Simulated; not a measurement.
# C6H6N2S at 2 levels of theory: results, times and hardware

C6H6N2S (SMILES N=Cc1cccc[n+]1[S-]) has 15 atoms, and is taken here as neutral and with spin multiplicity 1. A run at the r²SCAN-D4/def2-SVP level (160 basis functions) took 2.9 s, on 4 threads of an Arm Neoverse V1. Every run below took under ten seconds.

Neighbour distances include: N–S 1.65 Å, C–N 1.26 to 1.37 Å, C–C 1.37 to 1.46 Å, N–H 1.02 Å. Single points, computed with an electronic-structure code. Hardware for each run: 4 threads of an Arm Neoverse V1.
- r²SCAN-D4 (def2-SVP, 160 functions; no search from other starts): 2.9 s; energy −739.29580 hartree
- HF (STO-3G, 55 functions): 0.30 s; energy −728.43948 hartree

No ratio is drawn from the two times, since the runs differ in settings.

The r²SCAN-D4/def2-SVP run was launched with `dft run input.yaml --threads 4 --pin off --max-ram 7830MiB --events-out events.jsonl --progress --plain --runs-dir runs`.

Each time is the wall time of a single run on a shared host, where other jobs can slow it. The times of the program are those of a development build of December 2026. Unless noted, its times include a search for a lower state from other starts. The results hold for the settings shown, and need not be converged.
